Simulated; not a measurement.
# How long does r²SCAN take for CuSiNH2OF2?

CuSiNH2OF2 has 8 atoms, and is taken here as neutral and with spin multiplicity 1. A run at the r²SCAN-D4/def2-SVP level (115 basis functions) needed 1.6 s, on 2 threads of an Intel Xeon 6975P-C (Granite Rapids).

Neighbour distances include: Cu–Si 2.74 Å, Cu–O 2.19 Å, Cu–N 1.91 Å, Si–F 1.61 Å. Single points, computed with an electronic-structure code. Each one ran with 2 threads of an Intel Xeon 6975P-C (Granite Rapids).

| Method | Basis | Energy (hartree) | HOMO–LUMO gap (eV) | Wall time | Notes |
| --- | --- | --- | --- | --- | --- |
| r²SCAN-D4 | def2-SVP (115 functions) | −2260.29645 | 1.93 | 1.6 s | no search from other starts |
| HF | STO-3G (49 functions) | −2230.88702 | – | 2.5 s |  |

No ratio is drawn from the two times, since the runs differ in settings.

The r²SCAN-D4/def2-SVP run was launched with `dft run input.yaml --threads 2 --pin off --max-ram 4350MiB --events-out events.jsonl --progress --plain --runs-dir runs`.

Each time is the wall time of a single run on a shared host, where other jobs can slow it. The program was a development build of December 2026, and later builds may differ in speed. Unless noted, its times include a search for a lower state from other starts. Results belong to these settings; their convergence is not shown here.
